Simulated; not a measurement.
# The cost of calculations on SnSi3HCl9

SnSi3HCl9 (SMILES Cl[Si](Cl)(Cl)[SnH]([Si](Cl)(Cl)Cl)[Si](Cl)(Cl)Cl) has 14 atoms, and is taken here as neutral and with spin multiplicity 1. A run at the CCSD(T)/def2-TZVPP level (568 basis functions) finished in 79 s, on one NVIDIA H100 GPU and 11 threads of an AMD EPYC 7R13 (Zen 3). Every run below took under five minutes.

Neighbour distances: Sn–Si 2.56 Å, Si–Cl 2.04 Å, Sn–H 1.70 Å. Single points, computed with an electronic-structure code. Settings: core potential. Each run used one NVIDIA H100 GPU and 11 threads of an AMD EPYC 7R13 (Zen 3).

| Method | Basis | Energy (hartree) | Correlation energy (hartree) | HOMO–LUMO gap (eV) | Dipole (D) | Wall time | Notes |
| --- | --- | --- | --- | --- | --- | --- | --- |
| LDA | def2-TZVPP (568 functions) | −5208.73106 | – | 4.64 | – | 4.1 s |  |
| revPBE-D4 | def2-TZVPP (568 functions) | −5225.02327 | – | 4.81 | – | 3.3 s |  |
| B97M-V | def2-TZVPP (568 functions) | −5224.57701 | – | 5.41 | – | 4.4 s |  |
| r²SCAN-D4 | def2-TZVPP (568 functions) | −5225.61598 | – | 5.29 | 0.89 | 4.1 s | also forces |
| HSE06-D4 | def2-TZVPP (568 functions) | −5224.09563 | – | 5.94 | – | 3.9 s |  |
| LC-ωPBE | def2-TZVPP (568 functions) | −5224.47305 | – | 11.23 | – | 4.7 s |  |
| PBE0-D4 | def2-TZVPP (568 functions) | −5224.18586 | – | 6.68 | – | 4.8 s |  |
| B2PLYP | def2-TZVPP (568 functions) | −5224.12216 | – | – | – | 6.5 s | 64 frozen orbitals |
| MP2 | def2-QZVPP (952 functions) | −5219.80953 | −2.78323 | – | – | 8.0 s | 64 frozen orbitals |
| RPA@PBE | def2-TZVPP (568 functions) | −5220.46938 | −3.76119 | – | – | 6.0 s | 64 frozen orbitals |
| CCSD(T) | def2-TZVPP (568 functions) | −5219.48618 | −2.60094 | – | – | 79 s | 64 frozen orbitals |

No ratio to LDA/def2-TZVPP is drawn for the higher levels, because of different settings or a GPU on a shared host.

The CCSD(T)/def2-TZVPP run was launched with `dft run in.yaml --threads 11 --pin off --events-out ev --progress --plain --max-ram 174080MiB --backend cuda --devices 0, --max-vram 75GiB`.

Each time is the wall time of a single run on a host shared with other jobs, which makes it rough. The times of the program are those of a development build of December 2026. Unless noted, its times include a search for a lower state from other starts. The results hold for the settings shown, and need not be converged.
